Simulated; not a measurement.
CdI2: results and run times by method

The system is a crystal of composition CdI2. A run at the HSE06 level (6 atoms, 6×6×2 k mesh) took 3.3 min, on 4 threads of an Arm Neoverse V2. Every run below took under five minutes.

Cell: 6 atoms, space group P6_3mc, edges of 4.248, 4.248 and 13.767 Å, angles of 90°, 90° and 120°, 35.87 Å³ per atom. Single points with forces and stress, computed with an electronic-structure code. Settings: plane waves to 420 eV with PAW; a 6×6×2 k mesh; no spin polarisation.

Method  Gap (eV)  Pressure (GPa)  Largest force (eV/Å)  Wall time  Hardware                    Notes
PBEsol  2.15      −0.6            0.144                 8.8 s      4 threads, Arm Neoverse N1  also fields on a grid
HSE06   3.17      0.8             0.077                 3.3 min    4 threads, Arm Neoverse V2  also bands on a path

No cost ratio is given, since the runs differ in hardware and settings. From PBEsol to HSE06 the gap goes from 2.15 to 3.17 eV.

The HSE06 run was launched with:
    dft run input.yaml --threads 4 --pin off --max-ram 5529MiB --backend cpu --events-out ev --progress --plain --runs-dir out

Times are wall-clock times, each measured once on a shared host, where other jobs can slow it. The times of the program are those of a development build of December 2026. Gaps are read on the k mesh, which can miss the band edges. The results hold for the settings shown, and need not be converged.
